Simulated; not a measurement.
How long does CCSD(T) take for C4H7N3O?

C4H7N3O (SMILES COCc1ncn[nH]1) has 15 atoms, and is taken here as neutral and with spin multiplicity 1. A run at the CCSD(T)/def2-SVP level (147 basis functions) finished in 45 s, on 4 threads of an Arm Neoverse V1.

Neighbour distances include: C–O 1.41 Å, N–N 1.35 Å, C–N 1.32 to 1.36 Å, C–C 1.50 Å. Single points, computed with an electronic-structure code. Each run used 4 threads of an Arm Neoverse V1.

Method   Basis                       Energy (hartree)  Correlation energy (hartree)  Wall time  Notes
MP2      def2-TZVPP (346 functions)  −395.36615        −1.48924                      11 s       8 frozen orbitals
CCSD(T)  def2-SVP (147 functions)    −394.72216        −1.29808                      45 s       8 frozen orbitals

No ratio is drawn from the two times, since the runs differ in settings.

Another geometry was used too. Neighbour distances include: C–O 1.41 Å, N–N 1.34 Å, C–N 1.31 to 1.35 Å, C–C 1.49 Å. Single point, run with an electronic-structure code. Settings: def2-SVP (147 functions); no search from other starts. r²SCAN-D4 took 1.7 s on 4 threads of an Arm Neoverse V1. Result: energy −395.57818 hartree.

The CCSD(T)/def2-SVP run was launched with:
    dft run input.yaml --threads 4 --pin off --max-ram 7830MiB --events-out events.jsonl --progress --plain --runs-dir runs

Each time is the wall time of a single run on a host shared with other jobs, which makes it rough. The program was a development build of December 2026, and later builds may differ in speed. Unless noted, its times include a search for a lower state from other starts. The results hold for the settings shown, and need not be converged.
